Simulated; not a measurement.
# The cost of calculations on Ge3N3H3F6

Ge3N3H3F6 has 15 atoms, and is taken here with a charge of +1 and with spin multiplicity 2. A run at the PBE0-D4/def2-SVP level (237 basis functions) finished in 29 s, on 4 threads of an Arm Neoverse V2. Every run below took under a minute.

Neighbour distances: Ge–F 1.74 Å, Ge–N 1.81 Å, N–H 1.03 Å. Single points, run with an electronic-structure code. Settings: def2-SVP (237 functions); unrestricted; no search from other starts. Each run used 4 threads of an Arm Neoverse V2.
- PBE-D4 (started from an earlier run): 12 s; energy −6993.05287 hartree
- revPBE-D4 (started from an earlier run): 11 s; energy −6994.02390 hartree
- PBE0-D4: 29 s; energy −6993.18108 hartree

No ratio to PBE-D4 is drawn for PBE0-D4, since the runs differ in settings.

The PBE0-D4 run was launched with `dft run in.yaml --threads 4 --pin off --events-out ev --progress --plain --max-ram 6963MiB`.

Times are wall-clock times, each measured once on a shared host, where other jobs can slow it. The times of the program are those of a development build of December 2026. The results hold for the settings shown, and need not be converged.
